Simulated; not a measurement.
Sc3CoC4: results and run times by method

The system is a crystal of composition Sc3CoC4. A relaxation of cell and atoms at the r²SCAN level (16 atoms, 8×8×6 k mesh) needed 17 min, on 8 threads of an Arm Neoverse N1, building on an earlier run.

Starting cell: 16 atoms, space group Immm, edges of 6.563, 6.563 and 5.513 Å, angles of 95.4°, 95.4° and 130.3°, 11.03 Å³ per atom. Relaxation of cell and atoms, computed with an electronic-structure code. Further output: populations. Settings: plane waves to 500 eV with PAW; an 8×8×6 k mesh; spin-polarised; started from an earlier run. r²SCAN took 17 min on 8 threads of an Arm Neoverse N1. Result: relaxed volume 11.05 Å³/atom, no gap.

Starting cell: 16 atoms, space group C2/m, edges of 6.589, 6.589 and 5.535 Å, angles of 96°, 96° and 130.4°, 11.08 Å³ per atom. Relaxation of cell and atoms, run with an electronic-structure code. Further output: populations. Settings: plane waves to 420 eV with PAW; an 8×8×6 k mesh; spin-polarised. PBE took 6.8 min on 8 threads of an Arm Neoverse V2. Result: relaxed volume 11.12 Å³/atom, no gap.

The r²SCAN run was launched with:
    dft run input.yaml --threads 8 --pin off --max-ram 22528MiB --backend cpu --events-out ev --progress --plain --runs-dir out

Times are wall-clock times, each measured once on a host shared with other jobs, which makes it rough. The times of the program are those of a development build of December 2026. With spin, its times can include a search for a lower state. Some runs may not have reached the lowest state. The results hold for the settings shown, and need not be converged.
